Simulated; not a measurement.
# Ge2H2O2 at 2 levels of theory: results, times and hardware

Ge2H2O2 has 6 atoms, and is taken here as neutral and with spin multiplicity 1. A run at the r²SCAN-D4/def2-SVP level (102 basis functions) needed 2.6 s, on 1 thread of an Intel Xeon 6975P-C (Granite Rapids). Every run below took under ten seconds.

Neighbour distances: Ge–Ge 2.70 Å, Ge–O 1.83 to 1.85 Å. No bond of normal length joins Ge2O2, H and H, which come within 0.80 Å. Single points, computed with an electronic-structure code. Hardware for each run: 1 thread of an Intel Xeon 6975P-C (Granite Rapids).

| Method | Basis | Energy (hartree) | HOMO–LUMO gap (eV) | Wall time | Notes |
| --- | --- | --- | --- | --- | --- |
| r²SCAN-D4 | def2-SVP (102 functions) | −4304.97409 | 2.98 | 2.6 s | no search from other starts |
| HF | STO-3G (48 functions) | −4252.31663 | – | 0.44 s |  |

No ratio is drawn from the two times, since the runs differ in settings.

The r²SCAN-D4/def2-SVP run was launched with `dft run input.yaml --threads 1 --pin off --max-ram 2610MiB --events-out events.jsonl --progress --plain --runs-dir runs`.

Times are wall-clock times, each measured once on a host shared with other jobs, which makes it rough. The times of the program are those of a development build of December 2026. Unless noted, its times include a search for a lower state from other starts. The results hold for the settings shown, and need not be converged.
